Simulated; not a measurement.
The cost of calculations on TiH3O3Br

TiH3O3Br has 8 atoms, and is taken here with a charge of −1 and with spin multiplicity 2. A run at the PBE0/def2-TZVPD level (252 basis functions) finished in 27 s, on 2 threads of an Arm Neoverse V2.

Neighbour distances: Ti–Br 2.39 Å, Ti–O 1.76 Å, O–H 0.96 Å. Single point, computed with an electronic-structure code. Settings: def2-TZVPD (252 functions); unrestricted; no search from other starts. PBE0 took 27 s on 2 threads of an Arm Neoverse V2. Result: energy −3650.70876 hartree.

Another geometry was used too. Neighbour distances: Ti–Br 2.38 Å, Ti–O 1.78 Å, O–H 0.96 Å. Single point with forces, run with an electronic-structure code. Settings: def2-mTZVP (150 functions); unrestricted. HF took 17 s on 8 threads of an Arm Neoverse V1. Result: energy −3647.48718 hartree.

The PBE0/def2-TZVPD run was launched with:
    dft run input.yaml --threads 2 --pin off --max-ram 5220MiB --events-out events.jsonl --progress --plain --runs-dir runs

Times are wall-clock times, each measured once on a host shared with other jobs, which makes it rough. The times of the program are those of a development build of December 2026. Unless noted, its times include a search for a lower state from other starts. Results belong to these settings; their convergence is not shown here.
